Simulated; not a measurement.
# InTe3: results and run times by method

InTe3 has 4 atoms, and is taken here as neutral and with spin multiplicity 2. A run at the CCSD(T)/def2-SVP level (104 basis functions) needed 61 s, on 4 threads of an Arm Neoverse V1, building on an earlier run. Every run below took under five minutes.

Neighbour distances: Te–Te 2.68 Å, In–Te 2.56 to 2.76 Å. Single points, computed with an electronic-structure code. Settings: unrestricted; no search from other starts; core potential; started from an earlier run. Each run used 4 threads of an Arm Neoverse V1.

| Method | Basis | Energy (hartree) | Correlation energy (hartree) | Dipole (D) | Wall time | Notes |
| --- | --- | --- | --- | --- | --- | --- |
| PBE-D4 | def2-TZVP (200 functions) | −994.32103 | – | 2.86 | 6.5 s | also forces |
| B97M-V | def2-TZVP (200 functions) | −994.28198 | – | – | 24 s |  |
| r²SCAN-D4 | def2-TZVP (200 functions) | −994.71120 | – | – | 12 s |  |
| B3LYP-D4 | def2-TZVP (200 functions) | −994.66574 | – | – | 12 s |  |
| PBE0-D4 | def2-TZVP (200 functions) | −994.36259 | – | – | 14 s |  |
| CCSD(T) | def2-SVP (104 functions) | −990.74967 | −0.44689 | – | 61 s | 16 frozen orbitals |

No ratio to PBE-D4/def2-TZVP is drawn for the higher levels, since the runs differ in settings.

The CCSD(T)/def2-SVP run was launched with `dft run in.yaml --threads 4 --pin off --events-out ev --progress --plain --max-ram 4787MiB`.

Times are wall-clock times, each measured once on a shared host, where other jobs can slow it. The times of the program are those of a development build of December 2026. The results hold for the settings shown, and need not be converged.
